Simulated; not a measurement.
# How long does CCSD(T) take for In4?

In4 has 4 atoms, and is taken here as neutral and with spin multiplicity 1. A run at the CCSD(T)/def2-TZVPP level (200 basis functions) took 3.1 min, on 4 threads of an Intel Xeon Platinum 8488C (Sapphire Rapids), building on an earlier run. Every run below took under five minutes.

Neighbour distances: In–In 2.70 to 3.33 Å. Single points, run with an electronic-structure code. Settings: no search from other starts; core potential; started from an earlier run. Each one ran with 4 threads of an Intel Xeon Platinum 8488C (Sapphire Rapids).

| Method | Basis | Energy (hartree) | Correlation energy (hartree) | HOMO–LUMO gap (eV) | Dipole (D) | Wall time | Notes |
| --- | --- | --- | --- | --- | --- | --- | --- |
| PBE-D4 | def2-TZVP (200 functions) | −760.64311 | – | 0.33 | 1.09 | 2.7 s | also forces |
| r²SCAN-D4 | def2-TZVP (200 functions) | −760.88660 | – | 0.51 | – | 3.5 s |  |
| CAM-B3LYP-D4 | def2-TZVP (200 functions) | −760.50501 | – | 3.18 | – | 6.0 s |  |
| PBE0-D4 | def2-TZVP (200 functions) | −760.61571 | – | 1.50 | – | 3.6 s |  |
| PBE-QIDH | def2-TZVP (200 functions) | −759.77314 | – | – | – | 7.0 s | 16 frozen orbitals |
| CCSD(T) | def2-TZVPP (200 functions) | −758.00609 | −1.12469 | – | – | 3.1 min | 16 frozen orbitals |

No ratio to PBE-D4/def2-TZVP is drawn for the higher levels, since the runs differ in settings.

The CCSD(T)/def2-TZVPP run was launched with `dft run in.yaml --threads 4 --pin off --events-out ev --progress --plain --max-ram 4787MiB`.

Times are wall-clock times, each measured once on a shared host, where other jobs can slow it. The program was a development build of December 2026, and later builds may differ in speed. The results hold for the settings shown, and need not be converged.
